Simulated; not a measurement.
# SnSi2H4F: results and run times by method

SnSi2H4F (SMILES F[SiH2][Sn+]=[SiH2]) has 8 atoms, and is taken here with a charge of +1 and with spin multiplicity 1. A run at the r²SCAN-D4/def2-SVP level (96 basis functions) needed 7.8 s, on 1 thread of an Arm Neoverse N1. Every run below took under ten seconds.

Neighbour distances: Sn–Si 2.63 to 2.82 Å, Si–F 1.66 Å, Si–H 1.47 to 1.55 Å. Single points, run with an electronic-structure code. Hardware for each run: 1 thread of an Arm Neoverse N1.
- r²SCAN-D4 (def2-SVP, 96 functions; no search from other starts; core potential): 7.8 s; energy −894.94073 hartree, HOMO–LUMO gap 1.38 eV
- HF (STO-3G, 54 functions): 1.6 s; energy −6634.57937 hartree

No ratio is drawn from the two times, since the runs differ in settings.

The r²SCAN-D4/def2-SVP run was launched with `dft run input.yaml --threads 1 --pin off --max-ram 2610MiB --events-out events.jsonl --progress --plain --runs-dir runs`.

Each time is the wall time of a single run on a host shared with other jobs, which makes it rough. The program was a development build of December 2026, and later builds may differ in speed. Unless noted, its times include a search for a lower state from other starts. Results belong to these settings; their convergence is not shown here.
